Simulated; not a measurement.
SnHOCl: results and run times by method

SnHOCl has 4 atoms, and is taken here with a charge of +1 and with spin multiplicity 2. A run at the CCSD(T)/def2-TZVPP level (137 basis functions) finished in 43 s, on 4 threads of an Arm Neoverse V2. Every run below took under a minute.

Neighbour distances: Sn–Cl 2.36 Å, Sn–O 1.97 Å, O–H 0.96 Å. Single points, run with an electronic-structure code. Settings: unrestricted; core potential. Each one ran with 4 threads of an Arm Neoverse V2.

Method     Basis                       Energy (hartree)  Correlation energy (hartree)  Wall time  Notes
PBE-D4     def2-TZVPP (137 functions)  −749.85151        –                             2.1 s
r²SCAN-D4  def2-TZVPP (137 functions)  −750.12280        –                             4.3 s
B3LYP-D4   def2-TZVPP (137 functions)  −750.19947        –                             2.4 s
PBE0-D4    def2-TZVPP (137 functions)  −749.88076        –                             2.4 s
ωB97M-V    def2-TZVPP (137 functions)  −750.00918        –                             7.0 s
B2PLYP     def2-TZVPP (137 functions)  −749.72038        –                             4.0 s      10 frozen orbitals
MP2        def2-QZVPP (239 functions)  −749.06062        −0.94649                      21 s       10 frozen orbitals
RPA@HF     def2-SVP (63 functions)     −748.25893        −0.43284                      2.4 s      10 frozen orbitals
CCSD(T)    def2-TZVPP (137 functions)  −748.83964        −0.74468                      43 s       10 frozen orbitals

No ratio to PBE-D4/def2-TZVPP is drawn for the higher levels, because of different settings or searches for a lower state.

The CCSD(T)/def2-TZVPP run was launched with:
    dft run in.yaml --threads 4 --pin off --events-out ev --progress --plain --max-ram 10444MiB

Times are wall-clock times, each measured once on a shared host, where other jobs can slow it. The program was a development build of December 2026, and later builds may differ in speed. Unless noted, its times include a search for a lower state from other starts. The results hold for the settings shown, and need not be converged.
